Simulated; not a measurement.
# The cost of calculations on C8H24HfN4

C8H24HfN4 has 37 atoms, and is taken here as neutral and with spin multiplicity 1. A run at the ωB97M-V/def2-TZVPP level (764 basis functions) finished in 10 s, on one NVIDIA H100 GPU and 4 threads of an AMD EPYC 7R13 (Zen 3). Every run below took under five minutes.

Neighbour distances: Hf–N 2.00 to 2.01 Å, Hf–C 2.81 to 2.96 Å, C–N 1.44 to 1.45 Å, C–H 1.09 to 1.11 Å. Single point with forces, computed with an electronic-structure code. Settings: def2-TZVPP (764 functions); core potential. ωB97M-V took 10 s on one NVIDIA H100 GPU and 4 threads of an AMD EPYC 7R13 (Zen 3). Result: energy −586.22946 hartree, dipole 1.66 D.

Neighbour distances at the start: Hf–N 2.01 Å, Hf–C 2.87 to 2.89 Å, C–N 1.45 Å, C–H 1.09 to 1.11 Å. Geometry optimisation, computed with an electronic-structure code. Settings: def2-SVP (320 functions); no search from other starts; core potential. r²SCAN-D4 took 3.4 min on 4 threads of an Arm Neoverse V1. Result: energy −585.72659 hartree, HOMO–LUMO gap 4.47 eV, dipole 0.07 D.

The r²SCAN-D4/def2-SVP run was launched with `dft run in.yaml --threads 4 --pin off --events-out ev --progress --plain --max-ram 6963MiB`.

Times are wall-clock times, each measured once on a host shared with other jobs, which makes it rough. Other jobs may have used the GPU too. The times of the program are those of a development build of December 2026. Unless noted, its times include a search for a lower state from other starts. Results belong to these settings; their convergence is not shown here.
